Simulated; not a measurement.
# CH5NZn: results and run times by method

CH5NZn has 8 atoms, and is taken here with a charge of −1 and with spin multiplicity 2. A run at the PBE0/def2-TZVPD level (170 basis functions) finished in 6.6 s, on 2 threads of an Intel Xeon 6975P-C (Granite Rapids). Every run below took under ten seconds.

Neighbour distances: Zn–N 1.82 Å, Zn–C 1.93 Å, N–H 1.02 Å, C–H 1.10 Å. Single point, run with an electronic-structure code. Settings: def2-TZVPD (170 functions); unrestricted; no search from other starts. PBE0 took 6.6 s on 2 threads of an Intel Xeon 6975P-C (Granite Rapids). Result: energy −1874.91704 hartree.

Another geometry was used too. Neighbour distances: Zn–N 1.82 Å, Zn–C 1.92 Å, N–H 1.01 Å, C–H 1.09 Å. Single point with forces, run with an electronic-structure code. Settings: def2-mTZVP (86 functions); unrestricted. PBEsol-D3(BJ) took 2.1 s on 4 threads of an Intel Xeon at 2.5 GHz. Result: energy −1873.06080 hartree.

The PBE0/def2-TZVPD run was launched with `dft run input.yaml --threads 2 --pin off --max-ram 5220MiB --events-out events.jsonl --progress --plain --runs-dir runs`.

Times are wall-clock times, each measured once on a host shared with other jobs, which makes it rough. The program was a development build of December 2026, and later builds may differ in speed. Unless noted, its times include a search for a lower state from other starts. Results belong to these settings; their convergence is not shown here.
